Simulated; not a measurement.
# The cost of calculations on Zn2Ga46N48

The system is a supercell of composition Zn2Ga46N48. A run at the r²SCAN level (96 atoms, 1×1×1 shifted k mesh) needed 67 s, on one NVIDIA H100 GPU and 4 threads of an AMD EPYC 7R13 (Zen 3). Every run below took under five minutes.

Cell: 96 atoms, edges of 9.548, 11.025 and 10.371 Å, angles of 90°, 11.37 Å³ per atom. Single point with forces, populations and analysis of states, computed with an electronic-structure code. Settings: plane waves to 500 eV with PAW; a 1×1×1 shifted k mesh; spin-polarised; symmetry off. r²SCAN took 67 s on one NVIDIA H100 GPU and 4 threads of an AMD EPYC 7R13 (Zen 3). Result: gap 0.09 eV, largest force 0.101 eV/Å.

Starting cell: 96 atoms, edges of 9.548, 11.025 and 10.371 Å, angles of 90°, 11.37 Å³ per atom. Its atoms' positions may differ from those above. Relaxation of the atoms, computed with an electronic-structure code. Further output: populations. Settings: plane waves to 420 eV with PAW; a 1×1×1 shifted k mesh; no spin polarisation; symmetry off. PBEsol took 6.9 s on one NVIDIA GB300 GPU and 8 threads of an Arm Neoverse V2. Result: gap 0.07 eV.

The r²SCAN run was launched with `dft run in.yaml --threads 4 --pin off --max-ram 42750MiB --runs-dir r --events-out ev --progress --plain --backend cuda --devices 0, --max-vram 37GiB`.

Each time is the wall time of a single run on a shared host, where other jobs can slow it. Other jobs may have used the GPU too. The times of the program are those of a development build of December 2026. With spin, its times can include a search for a lower state. Gaps lie between the cell's highest filled and lowest empty level on the k mesh. Some runs may not have reached the lowest state. Results belong to these settings; their convergence is not shown here.
